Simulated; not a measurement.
C2H4FLi: results and run times by method

C2H4FLi has 8 atoms, and is taken here as neutral and with spin multiplicity 3, which need not be its ground state. A run at the PBE0/def2-TZVPD level (167 basis functions) needed 25 s, on 1 thread of an Arm Neoverse N1.

Neighbour distances: C–C 1.34 Å, Li–F 1.55 Å, Li–C 2.40 Å, C–H 1.09 to 1.10 Å. Single point, run with an electronic-structure code. Settings: def2-TZVPD (167 functions); unrestricted. PBE0 took 25 s on 1 thread of an Arm Neoverse N1. Result: energy −185.71725 hartree.

Another geometry was used too. Neighbour distances: C–C 1.32 Å, Li–F 1.53 Å, Li–C 2.33 Å, C–H 1.08 Å. Single point, computed with an electronic-structure code. Settings: def2-SVP (71 functions); unrestricted; no search from other starts. r²SCAN-D4 took 12 s on 1 thread of an Arm Neoverse N1. Result: energy −185.60779 hartree.

The PBE0/def2-TZVPD run was launched with:
    dft run input.yaml --threads 1 --pin off --max-ram 2610MiB --events-out events.jsonl --progress --plain --runs-dir runs

Times are wall-clock times, each measured once on a shared host, where other jobs can slow it. The program was a development build of December 2026, and later builds may differ in speed. Unless noted, its times include a search for a lower state from other starts. Results belong to these settings; their convergence is not shown here.
